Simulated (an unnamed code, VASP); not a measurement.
# What HSE06 cost for Be6Zn10Te6Se10

The system is an interface cell of composition Be6Zn10Te6Se10. A run at the HSE06 level (32 atoms, 4×3×1 k mesh) finished in 75 s in the unnamed code, on one NVIDIA H100 GPU and 4 threads of an AMD EPYC 7R13 (Zen 3).

Cell: 32 atoms, edges of 3.963, 5.605 and 31.844 Å, angles of 90°. Single points with forces, populations and analysis of states, run with the unnamed code. Settings: a 4×3×1 k mesh; no spin polarisation. Hardware for each run: one NVIDIA H100 GPU and 4 threads of an AMD EPYC 7R13 (Zen 3).

| Method | Basis | Gap (eV) | Largest force (eV/Å) | Wall time |
| --- | --- | --- | --- | --- |
| r²SCAN | PAW, 500 eV | 1.75 | 0.034 | 11 s |
| HSE06 | PAW, 420 eV | 2.17 | 0.130 | 75 s |

No ratio is drawn from the two times, since the runs differ in settings.

Another structure of this composition: 32 atoms, edges of 3.963, 5.605 and 31.882 Å, angles of 90°. Single point with forces, stress and fields on a grid, computed with VASP 6.6.1. Settings: plane waves to 520 eV with PAW (Be, Se, Te, Zn); a 6×4×1 k mesh; no spin polarisation. PBEsol result: gap 1.54 eV, largest force 1.468 eV/Å.

The forces show that the atoms are well away from equilibrium.

The HSE06 run was launched with `dft run in.yaml --threads 4 --pin off --max-ram 61750MiB --runs-dir r --events-out ev --progress --plain --backend cuda --devices 0, --max-vram 37GiB`.

Each time is the wall time of a single run on a host shared with other jobs, which makes it rough. Other jobs may have used the GPU too. The unnamed code was a development build of December 2026, and later builds may differ in speed. Gaps lie between the cell's highest filled and lowest empty level on the k mesh. Results belong to these settings; their convergence is not shown here.
